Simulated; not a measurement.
# What r²SCAN50 and ωB97X cost for NbNH3O2Cl

NbNH3O2Cl (SMILES [NH]=[Nb]([OH])([OH])[Cl]) has 8 atoms, and is taken here as neutral and with spin multiplicity 3, which need not be its ground state. A run at the ωB97X/cc-pVTZ-DK level (243 basis functions) finished in 60 s, on 4 threads of an Intel Xeon Platinum 8488C (Sapphire Rapids). Every run below took under five minutes.

Neighbour distances include: Nb–Cl 2.32 Å, Nb–O 1.90 Å, Nb–N 1.74 Å, O–H 0.96 Å. Single point with forces, computed with an electronic-structure code. Settings: cc-pVTZ-DK (243 functions); unrestricted. ωB97X took 60 s on 4 threads of an Intel Xeon Platinum 8488C (Sapphire Rapids). Result: energy −4488.41852 hartree, dipole 2.56 D.

Another geometry was used too. Neighbour distances include: Nb–Cl 2.42 Å, Nb–O 1.55 to 1.77 Å, Nb–N 1.73 Å, Nb–H 2.26 Å. The geometry need not be a minimum. Single point with forces, computed with an electronic-structure code. Settings: def2-SVPD (151 functions); unrestricted; core potential. r²SCAN50 took 17 s on 4 threads of an Intel Xeon Platinum 8488C (Sapphire Rapids). Result: energy −723.52230 hartree, dipole 2.98 D.

The ωB97X/cc-pVTZ-DK run was launched with `dft run in.yaml --threads 4 --pin off --events-out ev --progress --plain --max-ram 10444MiB`.

Each time is the wall time of a single run on a shared host, where other jobs can slow it. The program was a development build of December 2026, and later builds may differ in speed. Unless noted, its times include a search for a lower state from other starts. Results belong to these settings; their convergence is not shown here.
